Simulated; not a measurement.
# The cost of calculations on CH6BIOSi

CH6BIOSi (SMILES COB([SiH3])I) has 11 atoms, and is taken here as neutral and with spin multiplicity 1. A run at the CCSD(T)/def2-TZVPP level (269 basis functions) took 6.7 min, on 4 threads of an Arm Neoverse V1.

Neighbour distances include: B–I 2.16 Å, B–Si 2.03 Å, C–O 1.42 Å, B–O 1.33 Å. Single points, run with an electronic-structure code. Settings: core potential. Each one ran with 4 threads of an Arm Neoverse V1.

| Method | Basis | Energy (hartree) | Correlation energy (hartree) | HOMO–LUMO gap (eV) | Dipole (D) | Wall time | Notes |
| --- | --- | --- | --- | --- | --- | --- | --- |
| PBE-D4 | def2-TZVPP (269 functions) | −728.77043 | – | 3.96 | 2.83 | 3.4 s | also forces |
| r²SCAN-D4 | def2-TZVPP (269 functions) | −729.11810 | – | 4.41 | 2.97 | 6.0 s | also forces |
| PBE0-D4 | def2-TZVPP (269 functions) | −728.83829 | – | 5.93 | – | 4.0 s |  |
| ωB97M-V | def2-TZVPP (269 functions) | −729.00184 | – | 9.95 | 3.09 | 15 s | also forces |
| ωB97X-V | def2-TZVPP (269 functions) | −729.00728 | – | 10.27 | – | 11 s |  |
| B2PLYP | def2-TZVPP (269 functions) | −728.70385 | – | – | – | 8.5 s | 12 frozen orbitals |
| MP2 | def2-QZVPP (503 functions) | −727.98861 | −1.34895 | – | – | 35 s | 12 frozen orbitals |
| CCSD(T) | def2-TZVPP (269 functions) | −727.80449 | −1.18156 | – | – | 6.7 min | 12 frozen orbitals |

On like hardware and at like settings, r²SCAN-D4/def2-TZVPP took about 1.8 times as long as PBE-D4/def2-TZVPP, and ωB97M-V/def2-TZVPP about 4.3 times. No ratio to PBE-D4/def2-TZVPP is drawn for the other higher levels, since the runs differ in settings.

The CCSD(T)/def2-TZVPP run was launched with `dft run in.yaml --threads 4 --pin off --events-out ev --progress --plain --max-ram 10444MiB`.

Each time is the wall time of a single run on a host shared with other jobs, which makes it rough. The program was a development build of December 2026, and later builds may differ in speed. Unless noted, its times include a search for a lower state from other starts. Results belong to these settings; their convergence is not shown here.
